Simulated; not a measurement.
GaPH6S at 12 levels of theory: results, times and hardware

GaPH6S has 9 atoms, and is taken here as neutral and with spin multiplicity 1. A run at the CCSD(T)/def2-TZVPP level (216 basis functions) needed 69 s, on 4 threads of an Arm Neoverse V1. Every run below took under five minutes.

Neighbour distances include: Ga–S 2.62 Å, Ga–P 2.34 Å, Ga–H 1.57 Å, S–H 1.34 Å. The geometry need not be a minimum. Single points, computed with an electronic-structure code. Hardware for each run: 4 threads of an Arm Neoverse V1.

Method     Basis                       Energy (hartree)  Correlation energy (hartree)  HOMO–LUMO gap (eV)  Wall time  Notes
BLYP-D4    def2-TZVPP (216 functions)  −2668.09276       –                             –                   1.8 s
PBE-D4     def2-TZVPP (216 functions)  −2667.39991       –                             –                   1.6 s
B97M-V     def2-TZVPP (216 functions)  −2667.47492       –                             –                   8.0 s
r²SCAN-D4  def2-TZVPP (216 functions)  −2667.96316       –                             –                   3.7 s
HF         STO-3G (42 functions)       −2634.44699       –                             –                   0.15 s
B3LYP-D4   def2-TZVPP (216 functions)  −2668.13583       –                             –                   2.5 s
PBE0-D4    def2-TZVPP (216 functions)  −2667.50689       –                             6.19                2.9 s
ωB97M-V    def2-TZVPP (216 functions)  −2667.85707       –                             –                   8.0 s
PBE-QIDH   def2-TZVPP (216 functions)  −2666.99224       –                             –                   4.6 s      19 frozen orbitals
MP2        def2-QZVPP (409 functions)  −2665.96578       −0.87369                      –                   16 s       19 frozen orbitals
RPA@PBE    def2-TZVPP (216 functions)  −2666.01110       −1.04249                      –                   3.5 s      19 frozen orbitals
CCSD(T)    def2-TZVPP (216 functions)  −2665.70449       −0.67416                      –                   69 s       19 frozen orbitals

At the same numerical settings on the same kind of machine, PBE-QIDH/def2-TZVPP took about 2.9 times as long as PBE-D4/def2-TZVPP, RPA@PBE/def2-TZVPP about 2.2 times and CCSD(T)/def2-TZVPP about 43 times. No ratio to PBE-D4/def2-TZVPP is drawn for MP2/def2-QZVPP, since the runs differ in settings.

The CCSD(T)/def2-TZVPP run was launched with:
    dft run in.yaml --threads 4 --pin off --events-out ev --progress --plain --max-ram 9574MiB

Each time is the wall time of a single run on a shared host, where other jobs can slow it. The program was a development build of December 2026, and later builds may differ in speed. Unless noted, its times include a search for a lower state from other starts. The results hold for the settings shown, and need not be converged.
